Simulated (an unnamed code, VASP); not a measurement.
Timings for Mn2Ge: PBE, r²SCAN50 and more

The system is a crystal of composition Mn2Ge. A run at the r²SCAN50 level (3 atoms, 4×4×4 k mesh) took 62 s in the unnamed code, on one NVIDIA H100 GPU and 2 threads of an AMD EPYC 7R13 (Zen 3).

Cell: 3 atoms, space group F-43m, edges of 3.862 Å, angles of 60°, 13.58 Å³ per atom. Single points with forces and stress, run with the unnamed code. Settings: spin-polarised.

Method    Basis        k mesh  Gap (eV)  Pressure (GPa)  Net moment (μB)  Wall time  Hardware
PBE       PAW, 420 eV  8×8×8   none      7.9             0.00             6.2 s      2 threads, Arm Neoverse V2
PBEsol    PAW, 420 eV  8×8×8   none      0.0             0.00             15 s       2 threads, Intel Xeon at 2.5 GHz (Skylake/Cascade Lake)
r²SCAN    PAW, 500 eV  8×8×8   none      19.1            0.03             23 s       2 threads, Arm Neoverse V1
r²SCAN50  PAW, 500 eV  4×4×4   none      43.6            4.00             62 s       1 × NVIDIA H100 + 2 threads, AMD EPYC 7R13 (Zen 3)

No ratio to PBE is drawn for r²SCAN or r²SCAN50, since the runs differ in hardware and settings.

The cell is the same as above. Single points with populations, computed with VASP 6.6.1. Hardware for each run: 1 MPI rank on an Intel Xeon Platinum 8488C (Sapphire Rapids).

Method      Basis                      k mesh  Gap (eV)  Pressure (GPa)  Net moment (μB)  Notes
PBEsol+U    PAW (Ge_d, Mn_pv), 500 eV  8×8×8   none      64.9            8.82             U = 8 eV on Mn; spin-polarised
r²SCAN+SOC  PAW (Ge_d, Mn_pv), 550 eV  6×6×6   –         −5.3            –                noncollinear spin; also fields on a grid

Each step of the r²SCAN+SOC run was launched with:
    mpirun -np 1 vasp_ncl > vasp.out

Each time is the wall time of a single run on a host shared with other jobs, which makes it rough. Other jobs may have used the GPU too. The times of the unnamed code are those of a development build of December 2026. With spin, its times can include a search for a lower state. The 4×4×4 mesh is coarse, and a denser one would cost more. Some runs may not have reached the lowest state. Results belong to these settings; their convergence is not shown here.
